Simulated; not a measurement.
# Timings for In4PN3: PBE, HSE06 and more

The system is a crystal of composition In4PN3. A run at the HSE06 level (8 atoms, 4×4×4 k mesh) needed 8.4 min, on 4 threads of an Intel Xeon at 2.5 GHz (Skylake/Cascade Lake). Every run below took under ten minutes.

Cell: 8 atoms, space group R3m, edges of 12.432 Å, angles of 17°, 17.81 Å³ per atom. Single points with forces, stress and bands on a path, run with an electronic-structure code. Settings: no spin polarisation. Hardware for each run: 4 threads of an Intel Xeon at 2.5 GHz (Skylake/Cascade Lake).

| Method | Basis | k mesh | Gap (eV) | Pressure (GPa) | Largest force (eV/Å) | Wall time | Notes |
| --- | --- | --- | --- | --- | --- | --- | --- |
| PBE | PAW, 420 eV | 8×8×8 | none | 3.1 | 0.136 | 34 s | also fields on a grid |
| r²SCAN | PAW, 500 eV | 8×8×8 | none | 0.0 | 0.004 | 41 s |  |
| HSE06 | PAW, 420 eV | 4×4×4 | none | −0.8 | 0.060 | 8.4 min |  |

No ratio to PBE is drawn for r²SCAN or HSE06, since the runs differ in settings.

Starting cell: 8 atoms, space group R3m, edges of 12.571 Å, angles of 16.9°, 18.35 Å³ per atom. Relaxation of cell and atoms, run with an electronic-structure code. Settings: plane waves to 500 eV with PAW; an 8×8×8 k mesh; no spin polarisation. r²SCAN took 2.7 min on 4 threads of an Intel Xeon at 2.5 GHz (Skylake/Cascade Lake). Result: relaxed volume 17.81 Å³/atom, no gap.

The HSE06 run was launched with `dft run input.yaml --threads 4 --pin off --max-ram 6451MiB --backend cpu --events-out ev --progress --plain --runs-dir out`.

Each time is the wall time of a single run on a host shared with other jobs, which makes it rough. The program was a development build of December 2026, and later builds may differ in speed. The 4×4×4 mesh is coarse, and a denser one would cost more. The results hold for the settings shown, and need not be converged.
